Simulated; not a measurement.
# The cost of calculations on Re7

Re7 has 7 atoms, and is taken here with a charge of −1 and with spin multiplicity 1. A run at the RPA@PBE/def2-TZVPD level (301 basis functions) took 2.0 min, on 4 threads of an Arm Neoverse V2, building on an earlier run. Every run below took under five minutes.

Neighbour distances: Re–Re 2.36 to 3.41 Å. Single points, run with an electronic-structure code. Settings: def2-TZVPD (301 functions); no search from other starts; core potential; started from an earlier run. Each one ran with 4 threads of an Arm Neoverse V2.

| Method | Energy (hartree) | Correlation energy (hartree) | HOMO–LUMO gap (eV) | Wall time | Notes |
| --- | --- | --- | --- | --- | --- |
| PBE-D4 | −548.58792 | – | 0.08 | 17 s | also forces |
| B97M-V | −547.99513 | – | 0.09 | 69 s |  |
| r²SCAN-D4 | −548.41445 | – | 0.19 | 30 s |  |
| B3LYP-D4 | −548.25762 | – | 0.94 | 31 s |  |
| HSE06-D4 | −548.00990 | – | 0.50 | 22 s |  |
| PBE0-D4 | −547.99903 | – | 1.17 | 42 s |  |
| MP2 | −546.24528 | −4.26755 | – | 2.2 min | no frozen orbitals |
| RPA@PBE | −546.31616 | −4.53153 | – | 2.0 min | no frozen orbitals |

No ratio to PBE-D4 is drawn for the higher levels, since the runs differ in settings.

The RPA@PBE run was launched with `dft run in.yaml --threads 4 --pin off --events-out ev --progress --plain --max-ram 4787MiB`.

Each time is the wall time of a single run on a host shared with other jobs, which makes it rough. The times of the program are those of a development build of December 2026. The results hold for the settings shown, and need not be converged.
